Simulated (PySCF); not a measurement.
# How long does CAM-B3LYP take for TmH8O4?

TmH8O4 has 13 atoms, and is taken here with a charge of +3 and with spin multiplicity 1. A run at the CAM-B3LYP level (129 basis functions) took 10 s in PySCF, on 2 threads of an Arm Neoverse V2, building on an earlier run.

Neighbour distances: Tm–O 2.24 Å, O–H 0.98 to 0.99 Å. Single points with forces, run with PySCF 2.14.0. Settings: Tm lcecp-1-SVP with ECP58, O def2-SVP, H def2-SVP (129 functions); density fitting; 12 f electrons in the core, outside the multiplicity; started from an earlier run. Each run used 2 threads of an Arm Neoverse V2.

| Method | Energy (hartree) | HOMO–LUMO gap (eV) | Wall time |
| --- | --- | --- | --- |
| M06-L | −343.31209 | 7.52 | 14 s |
| CAM-B3LYP | −343.20983 | 12.22 | 10 s |

No cost ratio is given, because of a start from an earlier run.

The CAM-B3LYP run was launched with `OMP_NUM_THREADS=2 python run.py`.

Each time is the wall time of a single run on a host shared with other jobs, which makes it rough. Results belong to these settings; their convergence is not shown here.
